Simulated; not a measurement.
GaAlHCl: results and run times by method

GaAlHCl has 4 atoms, and is taken here as neutral and with spin multiplicity 3, which need not be its ground state. A run at the CCSDT(Q)/cc-pVDZ level (68 basis functions) took 1.9 min, on 1 thread of an Arm Neoverse V1.

Neighbour distances: Ga–Al 2.65 Å, Al–Cl 2.13 Å, Ga–H 1.88 Å, Al–H 1.90 Å. Single points, computed with an electronic-structure code. Settings: cc-pVDZ (68 functions). Hardware for each run: 1 thread of an Arm Neoverse V1.

Method            Energy (hartree)  Correlation energy (hartree)  Dipole (D)  Wall time  Notes
PBE               −2627.42662       –                             –           9.5 s      unrestricted
B97M-V            −2627.49133       –                             –           35 s       unrestricted
r²SCAN            −2627.97294       –                             1.41        17 s       unrestricted; also forces
HF                −2625.21830       –                             –           6.0 s      unrestricted
B3LYP             −2628.12500       –                             –           6.0 s      unrestricted
PBE0              −2627.52348       –                             1.60        9.0 s      unrestricted; also forces
r²SCANh           −2627.95893       –                             –           14 s       unrestricted
B2PLYP            −2627.35151       –                             –           7.0 s      24 frozen orbitals; unrestricted
RPA@PBE           −2625.60680       −0.42700                      –           13 s       24 frozen orbitals; unrestricted
SC-NEVPT2(10,10)  −2625.45080       –                             –           59 s       frozen core; restricted open-shell
CCSD(T)           −2625.48964       −0.27134                      –           34 s       24 frozen orbitals; unrestricted; also forces
CCSDT(Q)          −2625.49179       −0.27348                      –           1.9 min    24 frozen orbitals; unrestricted

No ratio to PBE is drawn for the higher levels, because of different settings or searches for a lower state. CCSDT(Q) lies 2.15 millihartree below CCSD(T).

The CCSDT(Q) run was launched with:
    dft run in.yaml --threads 1 --pin off --events-out ev --progress --plain --max-ram 2393MiB

Each time is the wall time of a single run on a host shared with other jobs, which makes it rough. The program was a development build of December 2026, and later builds may differ in speed. Unless noted, its times include a search for a lower state from other starts. The results hold for the settings shown, and need not be converged.
